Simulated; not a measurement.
# The cost of calculations on C3H9NSi

C3H9NSi (SMILES NC1CC1[SiH3]) has 14 atoms, and is taken here as neutral and with spin multiplicity 1. A run at the CCSD(T)/def2-SVP level (119 basis functions) needed 35 s, on 2 threads of an AMD EPYC (Zen 3). Every run below took under a minute.

Neighbour distances include: Si–C 1.87 Å, C–N 1.43 Å, C–C 1.49 to 1.53 Å, Si–H 1.49 Å. Single points, run with an electronic-structure code. Hardware for each run: 2 threads of an AMD EPYC (Zen 3).
- PBE0 (def2-SVPD, 176 functions; also forces): 14 s; energy −463.40495 hartree, HOMO–LUMO gap 7.25 eV, dipole 1.17 D
- MP2 (def2-TZVPP, 292 functions; 9 frozen orbitals): 22 s; energy −463.10816 hartree, correlation energy −0.85040 hartree
- CCSD(T) (def2-SVP, 119 functions; 9 frozen orbitals): 35 s; energy −462.74025 hartree, correlation energy −0.77645 hartree

No ratio to PBE0/def2-SVPD is drawn for MP2/def2-TZVPP or CCSD(T)/def2-SVP, since the runs differ in settings.

Another geometry was used too. Neighbour distances include: Si–C 1.88 Å, C–N 1.43 Å, C–C 1.49 to 1.52 Å, Si–H 1.46 to 1.47 Å. Single point, run with an electronic-structure code. Settings: def2-SVP (119 functions); no search from other starts. r²SCAN-D4 took 4.8 s on 2 threads of an AMD EPYC (Zen 3). Result: energy −463.58233 hartree, HOMO–LUMO gap 5.97 eV.

The CCSD(T)/def2-SVP run was launched with `dft run input.yaml --threads 2 --pin off --max-ram 5220MiB --events-out events.jsonl --progress --plain --runs-dir runs`.

Each time is the wall time of a single run on a shared host, where other jobs can slow it. The program was a development build of December 2026, and later builds may differ in speed. Unless noted, its times include a search for a lower state from other starts. Results belong to these settings; their convergence is not shown here.
